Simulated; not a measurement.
# What PBE and CCSD(T) cost for CH3Te

CH3Te has 5 atoms, and is taken here with a charge of −1 and with spin multiplicity 1. A run at the CCSD(T)/def2-TZVPPD level (147 basis functions) took 32 s, on 2 threads of an Arm Neoverse V2. Every run below took under a minute.

Neighbour distances: C–Te 1.96 Å, Te–H 1.81 Å, C–H 1.11 Å. Single points, computed with an electronic-structure code. Settings: def2-TZVPPD (147 functions); core potential. Hardware for each run: 2 threads of an Arm Neoverse V2.

| Method | Energy (hartree) | Correlation energy (hartree) | HOMO–LUMO gap (eV) | Wall time | Notes |
| --- | --- | --- | --- | --- | --- |
| PBE-D4 | −307.75147 | – | – | 1.6 s |  |
| r²SCAN-D4 | −307.88307 | – | – | 3.0 s |  |
| B3LYP-D4 | −307.90370 | – | – | 2.0 s |  |
| PBE0-D4 | −307.76006 | – | 2.96 | 1.9 s |  |
| ωB97M-V | −307.73192 | – | – | 7.5 s |  |
| CCSD(T) | −307.13391 | −0.70853 | – | 32 s | 5 frozen orbitals |

With matching settings and hardware, r²SCAN-D4 took about 1.9 times as long as PBE-D4, ωB97M-V about 4.8 times and CCSD(T) about 20 times. The highest filled level lies above zero in at least one run, where the extra charge is then held only by the finite basis.

The CCSD(T) run was launched with `dft run in.yaml --threads 2 --pin off --events-out ev --progress --plain --max-ram 4352MiB`.

Each time is the wall time of a single run on a shared host, where other jobs can slow it. The program was a development build of December 2026, and later builds may differ in speed. Unless noted, its times include a search for a lower state from other starts. Results belong to these settings; their convergence is not shown here.
